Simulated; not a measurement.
# C6H5Cl at 3 levels of theory: results, times and hardware

C6H5Cl (SMILES C=C1C=CC(Cl)=C1) has 12 atoms, and is taken here as neutral and with spin multiplicity 1. A run at the CCSD(T)/def2-SVP level (127 basis functions) needed 23 s, on 2 threads of an Intel Xeon at 2.7 GHz. Every run below took under a minute.

Neighbour distances: C–Cl 1.71 Å, C–C 1.35 to 1.47 Å, C–H 1.09 Å. Single points, computed with an electronic-structure code. Hardware for each run: 2 threads of an Intel Xeon at 2.7 GHz.
- MP2 (def2-TZVPP, 298 functions; 11 frozen orbitals): 13 s; energy −690.78767 hartree, correlation energy −1.13041 hartree
- CCSD(T) (def2-SVP, 127 functions; 11 frozen orbitals): 23 s; energy −690.24776 hartree, correlation energy −1.00288 hartree

No cost ratio is given, since the runs differ in settings.

Another geometry was used too. Neighbour distances: C–Cl 1.71 Å, C–C 1.34 to 1.46 Å, C–H 1.07 to 1.08 Å. Single point, run with an electronic-structure code. Settings: def2-SVP (127 functions); no search from other starts. r²SCAN-D4 took 2.7 s on 2 threads of an Intel Xeon at 2.7 GHz. Result: energy −691.31163 hartree.

The CCSD(T)/def2-SVP run was launched with `dft run input.yaml --threads 2 --pin off --max-ram 4350MiB --events-out events.jsonl --progress --plain --runs-dir runs`.

Each time is the wall time of a single run on a host shared with other jobs, which makes it rough. The program was a development build of December 2026, and later builds may differ in speed. Unless noted, its times include a search for a lower state from other starts. The results hold for the settings shown, and need not be converged.
